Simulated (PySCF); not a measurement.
# How long does PBE0 take for C11H18N2?

C11H18N2 (SMILES CCC(C)(C#N)CC(C)(C#N)CC) has 31 atoms, and is taken here as neutral and with spin multiplicity 1. An NMR calculation at the PBE0/6-31G* level (218 basis functions) finished in 67 s in PySCF, on 1 thread of an Arm Neoverse V2. Every run below took under five minutes.

Neighbour distances: C–N 1.14 Å, C–C 1.45 to 1.55 Å, C–H 1.09 Å. NMR calculations, run with PySCF 2.14.0 (with in-house routines). Settings: 6-31G* (218 functions); density fitting. Hardware for each run: 1 thread of an Arm Neoverse V2.
- B97-2: 69 s; mean C shielding 151.8 ppm, mean H shielding 30.93 ppm, HOMO–LUMO gap 9.36 eV
- PBE0: 67 s; mean C shielding 152.4 ppm, mean H shielding 30.81 ppm, HOMO–LUMO gap 9.68 eV

Times are wall-clock times, each measured once on a shared host, where other jobs can slow it. The results hold for the settings shown, and need not be converged.
